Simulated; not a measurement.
What HF and r²SCAN cost for LiSiH3

LiSiH3 (SMILES [LiH-][SiH2+]) has 5 atoms, and is taken here as neutral and with spin multiplicity 1. A run at the r²SCAN-D4/def2-SVP level (42 basis functions) finished in 5.8 s, on 1 thread of an Intel Xeon at 2.5 GHz (Skylake/Cascade Lake).

Neighbour distances: Li–Si 2.54 Å, Si–H 1.48 Å, Li–H 1.41 Å. Single points, computed with an electronic-structure code. Each run used 1 thread of an Intel Xeon at 2.5 GHz (Skylake/Cascade Lake).

Method     Basis                    Energy (hartree)  Wall time  Notes
r²SCAN-D4  def2-SVP (42 functions)  −298.54686        5.8 s      no search from other starts
HF         STO-3G (17 functions)    −294.60137        0.76 s

No cost ratio is given, since the runs differ in settings. A busy host probably lengthened the run of r²SCAN-D4/def2-SVP.

The r²SCAN-D4/def2-SVP run was launched with:
    dft run input.yaml --threads 1 --pin off --max-ram 2610MiB --events-out events.jsonl --progress --plain --runs-dir runs

Each time is the wall time of a single run on a host shared with other jobs, which makes it rough. The program was a development build of December 2026, and later builds may differ in speed. Unless noted, its times include a search for a lower state from other starts. Results belong to these settings; their convergence is not shown here.
